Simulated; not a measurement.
# What LDA and CCSD(T) cost for C2H3Br3

C2H3Br3 (SMILES BrCC(Br)Br) has 8 atoms, and is taken here as neutral and with spin multiplicity 1. A run at the CCSD(T)/def2-TZVPP level (248 basis functions) took 4.5 s, on one NVIDIA H100 GPU and 2 threads of an AMD EPYC 7R13 (Zen 3). Every run below took under a minute.

Neighbour distances: C–Br 1.93 to 1.94 Å, C–C 1.50 Å, C–H 1.09 Å. Single points, computed with an electronic-structure code.

| Method | Basis | Energy (hartree) | Correlation energy (hartree) | HOMO–LUMO gap (eV) | Dipole (D) | Wall time | Hardware | Notes |
| --- | --- | --- | --- | --- | --- | --- | --- | --- |
| LDA | def2-TZVPP (248 functions) | −7789.11935 | – | 4.60 | – | 2.4 s | 2 threads, AMD EPYC 7R13 (Zen 3) |  |
| revPBE-D4 | def2-TZVPP (248 functions) | −7799.85432 | – | 4.68 | – | 3.8 s | 2 threads, AMD EPYC 7R13 (Zen 3) |  |
| B97M-V | def2-TZVPP (248 functions) | −7799.12809 | – | 5.35 | – | 17 s | 2 threads, AMD EPYC 7R13 (Zen 3) |  |
| r²SCAN-D4 | def2-TZVPP (248 functions) | −7800.42478 | – | 5.12 | 1.15 | 9.5 s | 2 threads, AMD EPYC 7R13 (Zen 3) | also forces |
| BHLYP-D4 | def2-TZVPP (248 functions) | −7800.44633 | – | 9.10 | – | 10 s | 2 threads, AMD EPYC 7R13 (Zen 3) |  |
| HSE06-D4 | def2-TZVPP (248 functions) | −7799.54460 | – | 6.13 | – | 10 s | 2 threads, AMD EPYC 7R13 (Zen 3) |  |
| PBE0-D4 | def2-TZVPP (248 functions) | −7799.53608 | – | 6.91 | – | 8.5 s | 2 threads, AMD EPYC 7R13 (Zen 3) |  |
| PBE-QIDH | def2-TZVPP (248 functions) | −7798.59171 | – | – | – | 16 s | 2 threads, AMD EPYC 7R13 (Zen 3) | 29 frozen orbitals |
| MP2 | def2-QZVPP (471 functions) | −7797.05345 | −2.15154 | – | – | 4.6 s | 1 × NVIDIA H100 + 2 threads, AMD EPYC 7R13 (Zen 3) | 29 frozen orbitals |
| RPA@PBE | def2-TZVPP (248 functions) | −7796.46121 | −1.77786 | – | – | 14 s | 2 threads, AMD EPYC 7R13 (Zen 3) | 29 frozen orbitals |
| CCSD(T) | def2-TZVPP (248 functions) | −7795.99571 | −1.24520 | – | – | 4.5 s | 1 × NVIDIA H100 + 2 threads, AMD EPYC 7R13 (Zen 3) | 29 frozen orbitals |

On like hardware and at like settings, B97M-V/def2-TZVPP took about 7.2 times as long as LDA/def2-TZVPP, and PBE0-D4/def2-TZVPP about 3.6 times. No ratio to LDA/def2-TZVPP is drawn for some of the others, because of different hardware or settings or possibly different loads on the hosts.

The CCSD(T)/def2-TZVPP run was launched with `dft run in.yaml --threads 2 --pin off --events-out ev --progress --plain --max-ram 20480MiB --backend cuda --devices 0, --max-vram 18GiB`.

Each time is the wall time of a single run on a host shared with other jobs, which makes it rough. Other jobs may have used the GPU too. The program was a development build of December 2026, and later builds may differ in speed. Unless noted, its times include a search for a lower state from other starts. The results hold for the settings shown, and need not be converged.
